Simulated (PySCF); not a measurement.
# The cost of calculations on C5H4O3

C5H4O3 (SMILES O=C(O)c1ccoc1) has 12 atoms, and is taken here as neutral and with spin multiplicity 1. An NMR calculation at the PBE0/pcSseg-2 level (344 basis functions) needed 56 s in PySCF, on 1 thread of an Arm Neoverse V1. Every run below took under five minutes.

Neighbour distances: C–O 1.20 to 1.36 Å, C–C 1.35 to 1.46 Å, O–H 0.97 Å, C–H 1.08 Å. NMR calculations, computed with PySCF 2.14.0 (with in-house routines). Settings: pcSseg-2 (344 functions); density fitting. Each run used 1 thread of an Arm Neoverse V1.

| Method | Mean C shielding (ppm) | Mean H shielding (ppm) | HOMO–LUMO gap (eV) | Wall time | Notes |
| --- | --- | --- | --- | --- | --- |
| KT3 | 48.2 | 24.56 | 4.21 | 81 s |  |
| B97-2 | 41.6 | 24.44 | 5.87 | 54 s |  |
| PBE0 | 39.5 | 24.29 | 6.17 | 56 s | also field gradients |
| ωB97X-D | 38.1 | 24.37 | 9.78 | 73 s |  |

With matching settings and hardware, ωB97X-D took about 0.89 times as long as KT3. A ratio under one can come from fewer iterations or a quieter host. No ratio to KT3 is drawn for PBE0, since the runs differ in settings.

Each time is the wall time of a single run on a host shared with other jobs, which makes it rough. The results hold for the settings shown, and need not be converged.
